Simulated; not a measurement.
# Cs16SeBr15: results and run times by method

The system is a supercell of composition Cs16SeBr15. A run at the r²SCAN level (32 atoms, 2×2×2 k mesh) needed 3.8 min, on 4 threads of an Intel Xeon Platinum 8259CL (Cascade Lake).

Cell: 32 atoms, edges of 12.235 Å, angles of 60°, 40.47 Å³ per atom. Single points with forces, stress, populations and field gradients, computed with an electronic-structure code. Settings: a 2×2×2 k mesh; spin-polarised. Each run used 4 threads of an Intel Xeon Platinum 8259CL (Cascade Lake).
- PBE (plane waves to 420 eV with PAW): 58 s; no gap, pressure 0.6 GPa, largest force 0.025 eV/Å, net moment 1.00 μB
- r²SCAN (plane waves to 500 eV with PAW): 3.8 min; no gap, pressure 0.0 GPa, largest force 0.035 eV/Å, net moment 1.00 μB

No ratio is drawn from the two times, since the runs differ in settings.

The r²SCAN run was launched with `dft run input.yaml --threads 4 --pin off --max-ram 8192MiB --backend cpu --events-out ev --progress --plain --runs-dir out`.

Each time is the wall time of a single run on a shared host, where other jobs can slow it. The program was a development build of December 2026, and later builds may differ in speed. With spin, its times can include a search for a lower state. Results belong to these settings; their convergence is not shown here.
